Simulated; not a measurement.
# How long does r²SCAN take for LuPt3?

The system is a crystal of composition LuPt3. A run at the r²SCAN level (4 atoms, 12×12×12 k mesh) finished in 2.1 min, on 1 thread of an Intel Xeon at 2.5 GHz (Skylake/Cascade Lake). Every run below took under ten minutes.

Starting cell: 4 atoms, space group I4/mmm, edges of 5.067 Å, angles of 132.5°, 132.5° and 69.4°, 17.33 Å³ per atom. Relaxation of cell and atoms, run with an electronic-structure code. Further output: fields on a grid. Settings: plane waves to 420 eV with PAW; a 12×12×12 k mesh; no spin polarisation. PBE took 5.9 min on 1 thread of an Intel Xeon at 2.5 GHz (Skylake/Cascade Lake). Result: relaxed volume 17.34 Å³/atom, no gap.

Another cell: 4 atoms, space group I4/mmm, edges of 5.075 Å, angles of 132.7°, 132.7° and 69.2°, 17.34 Å³ per atom. Single point with forces and stress, run with an electronic-structure code. Settings: plane waves to 500 eV with PAW; a 12×12×12 k mesh; no spin polarisation. r²SCAN took 2.1 min on 1 thread of an Intel Xeon at 2.5 GHz (Skylake/Cascade Lake). Result: no gap, pressure −4.2 GPa.

The r²SCAN run was launched with `dft run input.yaml --threads 1 --pin off --max-ram 2560MiB --backend cpu --events-out ev --progress --plain --runs-dir out`.

Each time is the wall time of a single run on a shared host, where other jobs can slow it. The program was a development build of December 2026, and later builds may differ in speed. Results belong to these settings; their convergence is not shown here.
